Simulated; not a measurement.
# The cost of calculations on Al2H2Cl2F2

Al2H2Cl2F2 has 8 atoms, and is taken here as neutral and with spin multiplicity 1. A run at the CCSD(T)/def2-SVP level (110 basis functions) finished in 7.8 s, on 2 threads of an Arm Neoverse V2. Every run below took under ten seconds.

Neighbour distances: Al–Cl 2.08 Å, Al–Al 2.69 Å, Al–F 1.66 to 1.83 Å, Al–H 1.56 to 1.76 Å. Single points, run with an electronic-structure code. Each one ran with 2 threads of an Arm Neoverse V2.

| Method | Basis | Energy (hartree) | Correlation energy (hartree) | Wall time | Notes |
| --- | --- | --- | --- | --- | --- |
| MP2 | def2-TZVPP (258 functions) | −1604.39565 | −1.04054 | 5.7 s | 22 frozen orbitals |
| CCSD(T) | def2-SVP (110 functions) | −1603.43944 | −0.82423 | 7.8 s | 22 frozen orbitals |

No ratio is drawn from the two times, since the runs differ in settings.

Another geometry was used too. Neighbour distances: Al–Cl 2.01 Å, Al–Al 2.70 Å, Al–F 1.64 to 1.86 Å, Al–H 1.51 to 1.80 Å. Single point, run with an electronic-structure code. Settings: def2-SVP (110 functions); no search from other starts. r²SCAN-D4 took 2.2 s on 2 threads of an Arm Neoverse V2. Result: energy −1605.67734 hartree, HOMO–LUMO gap 6.88 eV.

The CCSD(T)/def2-SVP run was launched with `dft run input.yaml --threads 2 --pin off --max-ram 5220MiB --events-out events.jsonl --progress --plain --runs-dir runs`.

Times are wall-clock times, each measured once on a host shared with other jobs, which makes it rough. The program was a development build of December 2026, and later builds may differ in speed. Unless noted, its times include a search for a lower state from other starts. The results hold for the settings shown, and need not be converged.
